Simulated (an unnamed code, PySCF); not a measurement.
# CNO: results and run times by method

CNO has 3 atoms, and is taken here with a charge of +1 and with spin multiplicity 3, which need not be its ground state. A run at the CCSD(T)/ma-def2-TZVP level (105 basis functions) finished in 2.2 min in PySCF, on 1 thread of an Arm Neoverse V2.

Neighbour distances: C–O 1.13 Å, C–N 1.33 Å. Single points, computed with PySCF 2.14.0 (with in-house routines). Settings: unrestricted.

| Method | Basis | Energy (hartree) | Correlation energy (hartree) | Wall time | Hardware | Notes |
| --- | --- | --- | --- | --- | --- | --- |
| PBE-D3(BJ) | def2-TZVP (93 functions) | −167.46291 | – | 2.5 s | 1 thread, Intel Xeon at 2.8 GHz | density fitting |
| r²SCAN-D3(BJ) | def2-TZVP (93 functions) | −167.55866 | – | 4.7 s | 1 thread, Intel Xeon at 2.8 GHz | density fitting |
| HF | ma-def2-TZVP (105 functions) | −166.82216 | – | 0.59 s | 1 thread, Arm Neoverse V2 | density fitting |
| B3LYP-D3(BJ) | def2-TZVP (93 functions) | −167.63997 | – | 1.5 s | 1 thread, Intel Xeon at 2.8 GHz | density fitting |
| HSE06 | def2-TZVP (93 functions) | −167.46943 | – | 3.8 s | 1 thread, Intel Xeon at 2.8 GHz | density fitting |
| PBE0-D3(BJ) | ma-def2-TZVP (105 functions) | −167.45426 | – | 1.9 s | 1 thread, Intel Xeon at 2.8 GHz | density fitting |
| MP2 | ma-def2-TZVP (105 functions) | −167.28361 | −0.46135 | 2.7 s | 1 thread, Arm Neoverse V2 | 3 frozen orbitals |
| CCSD(T) | ma-def2-TZVP (105 functions) | −167.33122 | −0.50897 | 2.2 min | 1 thread, Arm Neoverse V2 | 3 frozen orbitals |

No ratio to PBE-D3(BJ)/def2-TZVP is drawn for the higher levels, because of different hardware or settings or a very short run. ⟨S²⟩ of the unrestricted determinant reaches 2.16, against 2.00 for a pure spin state. MP2/ma-def2-TZVP gives 91 % of the correlation energy of CCSD(T)/ma-def2-TZVP. The T1 diagnostic reaches 0.046, so coupled cluster is less dependable here than usual.

Another geometry was used too. Neighbour distances: C–O 1.12 Å, C–N 1.33 Å. Single points, computed with the unnamed code. Settings: def2-TZVPP; unrestricted. Hardware for each run: 2 threads of a virtual AMD Turin (Zen 5).

| Method | Energy (hartree) | Correlation energy (hartree) | Notes |
| --- | --- | --- | --- |
| PBE-D4 | −167.46231 | – |  |
| r²SCAN-D4 | −167.55849 | – |  |
| B3LYP-D4 | −167.63932 | – |  |
| B2PLYP | −167.52531 | – | 3 frozen orbitals |
| CCSD(T) | −167.33068 | −0.50797 | 3 frozen orbitals |

No ratio to PBE-D4 is drawn for the higher levels, because of different settings or searches for a lower state. ⟨S²⟩ of the unrestricted determinant reaches 2.16, against 2.00 for a pure spin state.

The CCSD(T)/def2-TZVPP run was launched with `dft run input.yaml --threads 2 --pin off --max-ram 5120MiB --backend cpu --events-out ev --progress --plain --runs-dir out`.

Times are wall-clock times, each measured once on a shared host, where other jobs can slow it. The unnamed code was a development build of December 2026. Results belong to these settings; their convergence is not shown here.
